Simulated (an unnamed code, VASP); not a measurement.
SnGeH6 at 2 levels of theory: results, times and hardware

The system is a crystal of composition SnGeH6. A relaxation of cell and atoms at the r²SCAN+rVV10 level (8 atoms, 6×6×6 k mesh) finished in 18 min in VASP, with 1 MPI rank on an Intel Xeon.

Starting cell: 8 atoms, space group Fm-3m, edges of 5.281 Å, angles of 59.9°, 13.00 Å³ per atom. Relaxation of cell and atoms, run with VASP 6.6.1. Settings: plane waves to 550 eV with PAW (Ge_d, H, Sn_d); a 6×6×6 k mesh; no spin polarisation. r²SCAN+rVV10 took 18 min with 1 MPI rank on an Intel Xeon. Result: relaxed volume 12.83 Å³/atom, no gap.

The time of r²SCAN+rVV10 includes a first relaxation with PBE, which took 3.8 min.

Starting cell: 8 atoms, edges of 5.302, 5.325 and 5.254 Å, angles of 60.1°, 59.3° and 60.5°, 13.10 Å³ per atom. Relaxation of cell and atoms, computed with the unnamed code. Settings: plane waves to 420 eV with PAW; a 4×4×4 k mesh; no spin polarisation; PBEsol. Result: relaxed volume 13.15 Å³/atom, no gap.

Each step of the r²SCAN+rVV10 run was launched with:
    mpirun -np 1 vasp_std > vasp.out

Each time is the wall time of a single run on a host shared with other jobs, which makes it rough. The results hold for the settings shown, and need not be converged.
